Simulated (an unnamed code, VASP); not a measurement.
# Ba32S31: results and run times by method

The system is a supercell of composition Ba32S31 with a charge of +2 per cell. A run at the HSE06 level (63 atoms, 1×1×1 shifted k mesh) needed 31 s in the unnamed code, on one NVIDIA GB200 GPU and 8 threads of an Arm Neoverse V2.

Cell: 63 atoms, edges of 12.664 Å, angles of 90°, 32.24 Å³ per atom. Single point with forces, populations and analysis of states, computed with the unnamed code. Settings: plane waves to 420 eV with PAW; a 1×1×1 shifted k mesh; no spin polarisation; symmetry off. HSE06 took 31 s on one NVIDIA GB200 GPU and 8 threads of an Arm Neoverse V2. Result: gap 3.07 eV, largest force 0.045 eV/Å.

The cell is the same as above. Single point with forces and stress, run with VASP 6.6.1. Settings: plane waves to 400 eV with PAW (Ba_sv, S); a 1×1×1 shifted k mesh; no spin polarisation; symmetry off; PBEsol. Result: largest force 0.053 eV/Å.

The HSE06 run was launched with `dft run in.yaml --threads 8 --pin off --max-ram 118750MiB --runs-dir r --events-out ev --progress --plain --backend cuda --devices 0, --max-vram 170GiB`.

Times are wall-clock times, each measured once on a shared host, where other jobs can slow it. Other jobs may have used the GPU too. The times of the unnamed code are those of a development build of December 2026. Gaps lie between the cell's highest filled and lowest empty level on the k mesh. The results hold for the settings shown, and need not be converged.
